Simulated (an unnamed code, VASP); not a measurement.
# The cost of calculations on NbCrF6

The system is a crystal of composition NbCrF6. A relaxation of cell and atoms at the r²SCAN level (8 atoms, 5×5×5 k mesh) took 4.4 h in VASP, with 1 MPI rank on an Intel Xeon (Emerald Rapids).

Starting cell: 8 atoms, space group I4/mmm, edges of 5.739 Å, angles of 122.5°, 122.5° and 85.7°, 16.02 Å³ per atom. Relaxation of cell and atoms, computed with VASP 6.6.1. Further output: populations. Settings: plane waves to 660 eV with PAW (Cr_pv, F, Nb_sv); a 5×5×5 k mesh; spin-polarised. r²SCAN took 4.4 h with 1 MPI rank on an Intel Xeon (Emerald Rapids). Result: relaxed volume 17.04 Å³/atom, gap 0.74 eV, net moment 3.00 μB.

The time of r²SCAN includes a first relaxation with PBE, which took 59 min.

Starting cell: 8 atoms, space group I4/mmm, edges of 5.763 Å, angles of 122.5°, 122.5° and 85.7°, 16.22 Å³ per atom. Relaxation of cell and atoms, computed with the unnamed code. Further output: populations. Settings: plane waves to 420 eV with PAW; a 4×4×4 k mesh; spin-polarised; PBE. Result: relaxed volume 17.69 Å³/atom, gap 0.31 eV, net moment 3.00 μB.

Each step of the r²SCAN run was launched with `mpirun -np 1 vasp_std > vasp.out`.

Each time is the wall time of a single run on a host shared with other jobs, which makes it rough. The unnamed code was a development build of December 2026. Gaps are read on the k mesh, which can miss the band edges. The results hold for the settings shown, and need not be converged.
